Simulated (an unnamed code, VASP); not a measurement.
# AuZnBr3: results and run times by method

The system is a crystal of composition AuZnBr3. A relaxation of cell and atoms at the r²SCAN+rVV10 level (5 atoms, 4×4×4 k mesh) finished in 8.7 min in VASP, with 1 MPI rank on an Intel Xeon.

Starting cell: 5 atoms, space group Pm-3m, edges of 5.197 Å, angles of 90°, 28.07 Å³ per atom. Relaxation of cell and atoms, computed with VASP 6.6.1. Settings: plane waves to 550 eV with PAW (Au, Br, Zn); a 4×4×4 k mesh; no spin polarisation. r²SCAN+rVV10 took 8.7 min with 1 MPI rank on an Intel Xeon. Result: relaxed volume 28.62 Å³/atom, no gap.

The time of r²SCAN+rVV10 includes a first relaxation with PBE, which took 82 s.

Starting cell: 10 atoms, space group P1, edges of 5.186, 5.100 and 10.137 Å, angles of 89.5°, 89.7° and 89.7°, 26.81 Å³ per atom. Relaxation of cell and atoms, computed with the unnamed code. Settings: plane waves to 420 eV with PAW; a 4×4×2 k mesh; no spin polarisation; PBEsol. Result: relaxed volume 29.79 Å³/atom, gap 2.18 eV.

Each step of the r²SCAN+rVV10 run was launched with `mpirun -np 1 vasp_std > vasp.out`.

Times are wall-clock times, each measured once on a host shared with other jobs, which makes it rough. Gaps are read on the k mesh, which can miss the band edges. Results belong to these settings; their convergence is not shown here.
